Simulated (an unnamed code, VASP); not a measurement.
The cost of calculations on ZnCl2

The system is a crystal of composition ZnCl2. A run at the HSE06 level (3 atoms, 4×4×4 k mesh) took 9.6 min in VASP, with 1 MPI rank on an Intel Xeon 6975P-C (Granite Rapids).

Cell: 3 atoms, space group Fm-3m, edges of 4.409 Å, angles of 60°, 20.21 Å³ per atom. Single points, computed with VASP 6.6.1. Settings: no spin polarisation.

Method  Basis                 k mesh  Gap (eV)  Pressure (GPa)  Wall time  Hardware                                                 Notes
PBE     PAW (Cl, Zn), 520 eV  6×6×6   1.06      1.7             12 s       1 MPI rank, Intel Xeon 6975P-C (Granite Rapids)          also fields on a grid
r²SCAN  PAW (Cl, Zn), 550 eV  6×6×6   1.70      −0.2            98 s       1 MPI rank, Intel Xeon Platinum 8259CL (Cascade Lake)
HSE06   PAW (Cl, Zn), 520 eV  4×4×4   2.40      0.3             9.6 min    1 MPI rank, Intel Xeon 6975P-C (Granite Rapids)
PBE0    PAW (Cl, Zn), 400 eV  6×6×6   3.09      −0.1            71 min     1 MPI rank, Intel Xeon Platinum 8488C (Sapphire Rapids)

No ratio to PBE is drawn for r²SCAN, HSE06 or PBE0, since the runs differ in hardware or settings. The times of r²SCAN, HSE06 and PBE0 include a first step with PBE, which took 28 s, 5.7 s and 13 s. A busy host probably lengthened the run of PBE0.

The cell is the same as above. Single points with forces and stress, computed with the unnamed code. Settings: no spin polarisation.

Method  Basis        k mesh  Gap (eV)  Pressure (GPa)  Hardware                    Notes
PBE     PAW, 420 eV  6×6×6   1.07      1.7             4 threads, Arm Neoverse V2  also fields on a grid
r²SCAN  PAW, 500 eV  6×6×6   1.71      0.0             2 threads, Arm Neoverse V2
HSE06   PAW, 420 eV  4×4×4   2.42      0.3             4 threads, Arm Neoverse N1

No ratio to PBE is drawn for r²SCAN or HSE06, since the runs differ in hardware and settings.

Starting cell: 3 atoms, space group Fm-3m, edges of 4.453 Å, angles of 60°, 20.82 Å³ per atom. Relaxations of cell and atoms, run with VASP 6.6.1. Settings: a 6×6×6 k mesh; no spin polarisation.

Method  Basis                 Relaxed volume (Å³/atom)  Gap (eV)  Wall time  Hardware
PBEsol  PAW (Cl, Zn), 500 eV  19.66                     1.04      35 s       1 MPI rank, Intel Xeon Platinum 8259CL (Cascade Lake)
r²SCAN  PAW (Cl, Zn), 550 eV  20.16                     1.71      3.2 min    1 MPI rank, AMD EPYC 9R14 (Zen 4)

No cost ratio is given, since the runs differ in hardware and settings. The time of r²SCAN includes a first relaxation with PBE, which took 15 s.

Each step of the HSE06 (VASP) run was launched with:
    mpirun -np 1 vasp_std > vasp.out

Each time is the wall time of a single run on a host shared with other jobs, which makes it rough. Gaps are read on the k mesh, which can miss the band edges. The results hold for the settings shown, and need not be converged.
